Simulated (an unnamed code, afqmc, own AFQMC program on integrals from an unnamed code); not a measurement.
HfNH3: results and run times by method

HfNH3 has 5 atoms, and is taken here as neutral and with spin multiplicity 1.

Neighbour distances: Hf–N 2.28 Å, N–H 1.02 Å. Single points, run with the unnamed code. Settings: core potential.

Method          Basis                       Energy (hartree)  Correlation energy (hartree)  Dipole (D)  Wall time  Hardware                                             Notes
PBE             def2-TZVPP (129 functions)  −104.40263        –                             –           18 s       1 × NVIDIA H100 + 2 threads, AMD EPYC 7R13 (Zen 3)   unrestricted
B97M-V          def2-TZVPP (129 functions)  −104.44573        –                             –           86 s       1 × NVIDIA H100 + 2 threads, AMD EPYC 7R13 (Zen 3)   unrestricted
r²SCAN          def2-TZVPP (129 functions)  −104.44192        –                             4.51        29 s       1 × NVIDIA H100 + 2 threads, AMD EPYC 7R13 (Zen 3)   unrestricted; also forces
HF              def2-TZVPP (129 functions)  −103.58363        –                             –           43 s       1 thread, AMD EPYC 7R13 (Zen 3)                      unrestricted
B3LYP           def2-TZVPP (129 functions)  −104.48016        –                             –           15 s       1 × NVIDIA H100 + 2 threads, AMD EPYC 7R13 (Zen 3)   unrestricted
PBE0            def2-TZVPP (129 functions)  −104.37387        –                             4.43        17 s       1 × NVIDIA H100 + 2 threads, AMD EPYC 7R13 (Zen 3)   unrestricted; also forces
ωB97M-V         def2-TZVPP (129 functions)  −104.34246        –                             4.57        61 s       1 × NVIDIA H100 + 2 threads, AMD EPYC 7R13 (Zen 3)   unrestricted; also forces
B2PLYP          def2-TZVPP (129 functions)  −104.23797        –                             –           57 s       1 × NVIDIA H100 + 2 threads, AMD EPYC 7R13 (Zen 3)   5 frozen orbitals; unrestricted
MP2             def2-TZVPP (129 functions)  −103.85770        −0.31265                      –           47 s       1 thread, Intel Xeon Platinum 8259CL (Cascade Lake)  5 frozen orbitals
RPA@PBE         def2-TZVPP (129 functions)  −104.09599        −0.54074                      –           24 s       1 × NVIDIA H100 + 2 threads, AMD EPYC 7R13 (Zen 3)   5 frozen orbitals; unrestricted
SC-NEVPT2(8,8)  def2-SVP (61 functions)     −103.70868        –                             –           17 s       1 thread, Arm Neoverse V2                            frozen core

No ratio to PBE/def2-TZVPP is drawn for the higher levels, because of different hardware or settings or searches for a lower state. ⟨S²⟩ of the unrestricted determinant reaches 1.41, against 0.00 for a pure spin state.

Another geometry was used too. Neighbour distances: N–H 1.02 Å. No bond of normal length joins Hf and NH3, which come within 6.20 Å. The geometry need not be a minimum. Single point, run with afqmc (an in-house AFQMC program). Settings: def2-SVP (61 functions); 12 correlated electrons; integrals made beforehand; AFQMC/HF (phaseless, with the HF trial state; statistical error 1.31 millihartree). Result: energy −103.73061 hartree.

Another geometry was used too. Neighbour distances: Hf–N 2.28 Å, N–H 0.89 to 1.11 Å. The geometry need not be a minimum. Single points, run with the unnamed code. Settings: def2-SVP (61 functions); core potential. Hardware for each run: 1 thread of an Arm Neoverse V2.

Method   Energy (hartree)  Correlation energy (hartree)  Wall time  Notes
PBE      −104.29879        –                             33 s       unrestricted
CCSD(T)  −103.72976        −0.28785                      53 s       5 frozen orbitals

No cost ratio is given, since the runs differ in settings. ⟨S²⟩ of the unrestricted determinant reaches 1.02, against 0.00 for a pure spin state. The T1 diagnostic reaches 0.085, so coupled cluster is less dependable here than usual.

The AFQMC/HF/def2-SVP run was launched with:
    afqmc ham --method phaseless --trial hf --walkers 4000 --populations 20 --least-time 40 --time-step 0.005 --steps-per-block 20 --equilibration-blocks 160 --max-blocks 4000 --target-error 0.0021000000000000003 --factor-cut 1e-05 --seed 8180 --taylor-order 6

Times are wall-clock times, each measured once on a host shared with other jobs, which makes it rough. Other jobs may have used the GPU too. The times of the unnamed code are those of a development build of December 2026. Unless noted, its times include a search for a lower state from other starts. Results belong to these settings; their convergence is not shown here.
